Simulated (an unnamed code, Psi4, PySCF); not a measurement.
C3H9Al at 15 levels of theory: results, times and hardware

C3H9Al has 13 atoms, and is taken here as neutral and with spin multiplicity 1. A run at the CCSD(T)/def2-TZVPP level (261 basis functions) took 6.0 s in the unnamed code, on one NVIDIA H100 GPU and 5 threads of an AMD EPYC 7R13 (Zen 3).

Neighbour distances: Al–C 1.96 Å, C–H 1.09 to 1.10 Å. Single points, run with the unnamed code.

Method     Basis                       Energy (hartree)  Correlation energy (hartree)  HOMO–LUMO gap (eV)  Wall time  Hardware                                            Notes
BLYP-D4    def2-TZVPP (261 functions)  −362.17670        –                             –                   2.8 s      5 threads, AMD EPYC 7R13 (Zen 3)
PBE-D4     def2-TZVPP (261 functions)  −361.92483        –                             –                   2.5 s      5 threads, AMD EPYC 7R13 (Zen 3)
B97M-V     def2-TZVPP (261 functions)  −362.18343        –                             –                   6.5 s      5 threads, AMD EPYC 7R13 (Zen 3)
r²SCAN-D4  def2-TZVPP (261 functions)  −362.13290        –                             –                   3.6 s      5 threads, AMD EPYC 7R13 (Zen 3)
B3LYP-D4   def2-TZVPP (261 functions)  −362.28493        –                             –                   3.1 s      5 threads, AMD EPYC 7R13 (Zen 3)
PBE0-D4    def2-TZVPP (261 functions)  −361.97411        –                             7.16                3.9 s      5 threads, AMD EPYC 7R13 (Zen 3)
ωB97M-V    def2-TZVPP (261 functions)  −362.13705        –                             –                   6.5 s      5 threads, AMD EPYC 7R13 (Zen 3)
PBE-QIDH   def2-TZVPP (261 functions)  −361.86445        –                             –                   8.0 s      5 threads, AMD EPYC 7R13 (Zen 3)                    8 frozen orbitals
MP2        def2-QZVPP (511 functions)  −361.50595        −0.66330                      –                   9.1 s      1 × NVIDIA H100 + 5 threads, AMD EPYC 7R13 (Zen 3)  8 frozen orbitals
RPA@PBE    def2-TZVPP (261 functions)  −361.88286        −1.09144                      –                   7.5 s      5 threads, AMD EPYC 7R13 (Zen 3)                    8 frozen orbitals
CCSD(T)    def2-TZVPP (261 functions)  −361.52937        −0.69979                      –                   6.0 s      1 × NVIDIA H100 + 5 threads, AMD EPYC 7R13 (Zen 3)  8 frozen orbitals

No ratio to PBE-D4/def2-TZVPP is drawn for the higher levels, because of different hardware or settings or possibly different loads on the hosts. A busy host probably lengthened several of these runs.

Neighbour distances: Al–C 1.96 Å, C–H 1.09 to 1.10 Å. Single points, computed with the unnamed code. Settings: def2-TZVPPD (312 functions). Each one ran with one NVIDIA H100 GPU and 11 threads of an AMD EPYC 7R13 (Zen 3).

Method   Energy (hartree)  Wall time  Notes
PBE-D4   −361.92558        2.7 s
B97M-V   −362.18410        1.9 s
ωB97M-V  −362.13774        2.4 s
B2PLYP   −361.99989        2.3 s      8 frozen orbitals

No ratio to PBE-D4 is drawn for B97M-V, ωB97M-V or B2PLYP, because of a GPU on a shared host.

Neighbour distances: Al–C 1.96 Å, C–H 1.09 to 1.10 Å. Single points, run with PySCF 2.14.0. Each one ran with 1 thread of an Arm Neoverse V2.

Method   Basis                    Energy (hartree)  Correlation energy (hartree)  HOMO–LUMO gap (eV)  Dipole (D)  Notes
PBE      3-21G (58 functions)     −359.87399        –                             5.04                0.12        also forces
HF       3-21G (58 functions)     −358.80850        –                             12.95               0.05        also forces
B3LYP    3-21G (58 functions)     −360.22850        –                             6.66                0.09        also forces
CCSD(T)  pcseg-1 (105 functions)  −361.29260        −0.57147                      –                   –           8 frozen orbitals

On like hardware and at like settings, B3LYP/3-21G took about as long as PBE/3-21G. No ratio to PBE/3-21G is drawn for CCSD(T)/pcseg-1, since the runs differ in settings.

Neighbour distances: Al–C 1.96 Å, C–H 1.09 to 1.10 Å. Single points, run with Psi4 1.11. Settings: density fitting. Hardware for each run: 2 threads of an Intel Xeon 6975P-C (Granite Rapids).

Method     Basis                       Energy (hartree)  Correlation energy (hartree)  HOMO–LUMO gap (eV)  Notes
PBE-D4     def2-TZVPP (261 functions)  −361.92511        –                             5.13
r²SCAN-D4  def2-TZVPP (261 functions)  −362.13318        –                             5.76
ωB97M-V    def2-TZVPP (261 functions)  −362.13763        –                             11.01
MP2        def2-QZVPP (511 functions)  −361.50587        −0.66306                      –                   8 frozen orbitals; density fitting for correlation
CCSD(T)    def2-TZVPP (261 functions)  −361.53000        −0.70026                      –                   8 frozen orbitals; density fitting for correlation

No ratio to PBE-D4/def2-TZVPP is drawn for the higher levels, since the runs differ in settings.

The CCSD(T)/def2-TZVPP (unnamed code) run was launched with:
    dft run in.yaml --threads 5 --pin off --events-out ev --progress --plain --max-ram 66560MiB --backend cuda --devices 0, --max-vram 37GiB

Times are wall-clock times, each measured once on a shared host, where other jobs can slow it. Other jobs may have used the GPU too. The times of the unnamed code are those of a development build of December 2026. Unless noted, its times include a search for a lower state from other starts. Results belong to these settings; their convergence is not shown here.
